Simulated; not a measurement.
# Timings for MnSi48C48: PBEsol and HSE06

The system is a supercell of composition MnSi48C48. A run at the HSE06 level (97 atoms, 1×1×1 shifted k mesh) finished in 39 s, on one NVIDIA GB200 GPU and 8 threads of an Arm Neoverse V2. Every run below took under a minute.

Cell: 97 atoms, edges of 9.234, 10.663 and 10.076 Å, angles of 90°, 10.23 Å³ per atom. Single point with forces, populations and analysis of states, run with an electronic-structure code. Settings: plane waves to 420 eV with PAW; a 1×1×1 shifted k mesh; spin-polarised; symmetry off. HSE06 took 39 s on one NVIDIA GB200 GPU and 8 threads of an Arm Neoverse V2. Result: largest force 0.510 eV/Å.

At one k point in this cell, the results of HSE06 may be off. The forces show that the atoms are well away from equilibrium.

Starting cell: 97 atoms, edges of 9.234, 10.663 and 10.076 Å, angles of 90°, 10.23 Å³ per atom. Its atoms' positions may differ from those above. Relaxation of the atoms, computed with an electronic-structure code. Further output: populations. Settings: plane waves to 420 eV with PAW; a 1×1×1 shifted k mesh; spin-polarised; symmetry off. PBEsol took 7.1 s on one NVIDIA GB200 GPU and 8 threads of an Arm Neoverse V2. Result: gap 0.30 eV, net moment 3.00 μB.

The HSE06 run was launched with `dft run in.yaml --threads 8 --pin off --max-ram 118750MiB --runs-dir r --events-out ev --progress --plain --backend cuda --devices 0, --max-vram 170GiB`.

Each time is the wall time of a single run on a shared host, where other jobs can slow it. Other jobs may have used the GPU too. The times of the program are those of a development build of December 2026. With spin, its times can include a search for a lower state. Gaps lie between the cell's highest filled and lowest empty level on the k mesh. The results hold for the settings shown, and need not be converged.
